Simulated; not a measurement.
GeSi2HF2 at 2 levels of theory: results, times and hardware

GeSi2HF2 (SMILES F[Si][SiH]=[Ge][F]) has 6 atoms, and is taken here as neutral and with spin multiplicity 2. A run at the r²SCAN-D4/def2-SVP level (101 basis functions) needed 2.0 s, on 2 threads of an Intel Xeon 6975P-C (Granite Rapids). Every run below took under ten seconds.

Neighbour distances include: Ge–Si 2.40 Å, Ge–F 1.86 Å, Si–Si 2.26 Å, Si–F 1.65 Å. Single points, run with an electronic-structure code. Settings: unrestricted. Each run used 2 threads of an Intel Xeon 6975P-C (Granite Rapids).

Method     Basis                     Energy (hartree)  Wall time  Notes
r²SCAN-D4  def2-SVP (101 functions)  −2855.52207       2.0 s      no search from other starts
HF         STO-3G (47 functions)     −2819.51228       0.94 s

No cost ratio is given, since the runs differ in settings. ⟨S²⟩ of the unrestricted determinant reaches 1.07, against 0.75 for a pure spin state.

The r²SCAN-D4/def2-SVP run was launched with:
    dft run input.yaml --threads 2 --pin off --max-ram 4350MiB --events-out events.jsonl --progress --plain --runs-dir runs

Times are wall-clock times, each measured once on a shared host, where other jobs can slow it. The program was a development build of December 2026, and later builds may differ in speed. Unless noted, its times include a search for a lower state from other starts. The results hold for the settings shown, and need not be converged.
